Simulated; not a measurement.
# Ge2Si2H10: results and run times by method

Ge2Si2H10 has 14 atoms, and is taken here with a charge of −1 and with spin multiplicity 2. A run at the r²SCAN0/def2-SVP level (150 basis functions) finished in 2.1 min, on 4 threads of an Arm Neoverse V1. Every run below took under five minutes.

Neighbour distances: Ge–Si 2.38 Å, Ge–H 1.54 Å, Si–H 1.49 Å. Single point with forces, run with an electronic-structure code. Settings: def2-SVP (150 functions); unrestricted. r²SCAN0 took 2.1 min on 4 threads of an Arm Neoverse V1. Result: energy −4738.13020 hartree.

Another geometry was used too. Neighbour distances: Ge–Si 2.33 to 2.42 Å, Ge–H 1.49 to 1.59 Å, Si–H 1.49 to 1.53 Å. The geometry need not be a minimum. Single point with forces, run with an electronic-structure code. Settings: def2-SVP (150 functions); restricted open-shell. B3LYP5 took 34 s on 4 threads of an Arm Neoverse V1. Result: energy −4737.97385 hartree.

The r²SCAN0 run was launched with `dft run in.yaml --threads 4 --pin off --events-out ev --progress --plain --max-ram 11315MiB`.

Times are wall-clock times, each measured once on a host shared with other jobs, which makes it rough. The times of the program are those of a development build of December 2026. Unless noted, its times include a search for a lower state from other starts. Results belong to these settings; their convergence is not shown here.
